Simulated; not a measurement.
# The cost of calculations on AlSiNH8O3

AlSiNH8O3 (SMILES [OH][Al-]([OH])([OH])[NH2+][SiH3]) has 14 atoms, and is taken here as neutral and with spin multiplicity 1. A run at the CCSD(T)/def2-TZVPP level (320 basis functions) finished in 4.7 min, on 4 threads of an Intel Xeon 6975P-C (Granite Rapids). Every run below took under five minutes.

Neighbour distances include: Al–O 1.72 to 1.73 Å, Si–N 1.80 Å, Al–N 2.01 Å, Si–H 1.47 to 1.49 Å. Single points, run with an electronic-structure code. Hardware for each run: 4 threads of an Intel Xeon 6975P-C (Granite Rapids).

| Method | Basis | Energy (hartree) | Correlation energy (hartree) | HOMO–LUMO gap (eV) | Dipole (D) | Wall time | Notes |
| --- | --- | --- | --- | --- | --- | --- | --- |
| LDA | def2-TZVPP (320 functions) | −813.22280 | – | 5.12 | – | 1.2 s |  |
| BLYP-D4 | def2-TZVPP (320 functions) | −817.50207 | – | 5.10 | – | 1.8 s |  |
| B97M-V | def2-TZVPP (320 functions) | −817.32897 | – | 5.69 | – | 6.5 s |  |
| r²SCAN-D4 | def2-TZVPP (320 functions) | −817.35403 | – | 5.94 | 2.27 | 3.6 s | also forces |
| CAM-B3LYP-D4 | def2-TZVPP (320 functions) | −817.47739 | – | 10.03 | – | 3.7 s |  |
| HSE06-D4 | def2-TZVPP (320 functions) | −816.97665 | – | 6.85 | – | 3.4 s |  |
| PBE0-D4 | def2-TZVPP (320 functions) | −817.00348 | – | 7.63 | – | 3.0 s |  |
| PBE-QIDH | def2-TZVPP (320 functions) | −816.79622 | – | – | – | 6.0 s | 14 frozen orbitals |
| MP2 | def2-QZVPP (608 functions) | −816.22710 | −1.25626 | – | – | 26 s | 14 frozen orbitals |
| RPA@PBE | def2-TZVPP (320 functions) | −816.71860 | −1.85448 | – | – | 6.0 s | 14 frozen orbitals |
| CCSD(T) | def2-TZVPP (320 functions) | −816.18136 | −1.24161 | – | – | 4.7 min | 14 frozen orbitals |

At the same numerical settings on the same kind of machine, PBE-QIDH/def2-TZVPP took about 5.0 times as long as LDA/def2-TZVPP, RPA@PBE/def2-TZVPP about 5.0 times and CCSD(T)/def2-TZVPP about 230 times. No ratio to LDA/def2-TZVPP is drawn for r²SCAN-D4/def2-TZVPP or MP2/def2-QZVPP, since the runs differ in settings.

The CCSD(T)/def2-TZVPP run was launched with `dft run in.yaml --threads 4 --pin off --events-out ev --progress --plain --max-ram 11315MiB`.

Each time is the wall time of a single run on a shared host, where other jobs can slow it. The program was a development build of December 2026, and later builds may differ in speed. Unless noted, its times include a search for a lower state from other starts. The results hold for the settings shown, and need not be converged.
